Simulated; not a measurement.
# The cost of calculations on C3HAlNa

C3HAlNa (SMILES [CH]=C=[C-][Al+][Na]) has 6 atoms, and is taken here as neutral and with spin multiplicity 2. A run at the r²SCAN-D4/def2-SVP level (80 basis functions) finished in 6.3 s, on 1 thread of an Intel Xeon 6975P-C (Granite Rapids). Every run below took under ten seconds.

Neighbour distances: Na–Al 2.82 Å, Al–C 1.87 Å, C–C 1.23 to 1.35 Å, C–H 1.05 Å. Single points, run with an electronic-structure code. Settings: unrestricted. Each one ran with 1 thread of an Intel Xeon 6975P-C (Granite Rapids).
- r²SCAN-D4 (def2-SVP, 80 functions; no search from other starts): 6.3 s; energy −519.12210 hartree
- HF (STO-3G, 34 functions): 1.1 s; energy −511.35378 hartree

No cost ratio is given, since the runs differ in settings. ⟨S²⟩ of the unrestricted determinant reaches 1.65, against 0.75 for a pure spin state.

The r²SCAN-D4/def2-SVP run was launched with `dft run input.yaml --threads 1 --pin off --max-ram 2610MiB --events-out events.jsonl --progress --plain --runs-dir runs`.

Times are wall-clock times, each measured once on a host shared with other jobs, which makes it rough. The program was a development build of December 2026, and later builds may differ in speed. Unless noted, its times include a search for a lower state from other starts. The results hold for the settings shown, and need not be converged.
